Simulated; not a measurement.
# How long does CCSD(T) take for HfHSeF3?

HfHSeF3 has 6 atoms, and is taken here as neutral and with spin multiplicity 3, which need not be its ground state. A run at the CCSD(T)/def2-SVP level (111 basis functions) finished in 2.2 min, on 2 threads of an Arm Neoverse V1. Every run below took under five minutes.

Neighbour distances: Hf–Se 2.77 Å, Hf–F 1.91 Å, Hf–H 1.95 Å. Single points, run with an electronic-structure code. Settings: unrestricted; core potential. Each run used 2 threads of an Arm Neoverse V1.

| Method | Basis | Energy (hartree) | Correlation energy (hartree) | Wall time | Notes |
| --- | --- | --- | --- | --- | --- |
| MP2 | def2-TZVPP (211 functions) | −2747.90689 | −1.31291 | 28 s | 12 frozen orbitals |
| CCSD(T) | def2-SVP (111 functions) | −2746.92062 | −1.02725 | 2.2 min | 12 frozen orbitals |

No ratio is drawn from the two times, since the runs differ in settings.

The CCSD(T)/def2-SVP run was launched with `dft run input.yaml --threads 2 --pin off --max-ram 5220MiB --events-out events.jsonl --progress --plain --runs-dir runs`.

Times are wall-clock times, each measured once on a shared host, where other jobs can slow it. The program was a development build of December 2026, and later builds may differ in speed. Unless noted, its times include a search for a lower state from other starts. Results belong to these settings; their convergence is not shown here.
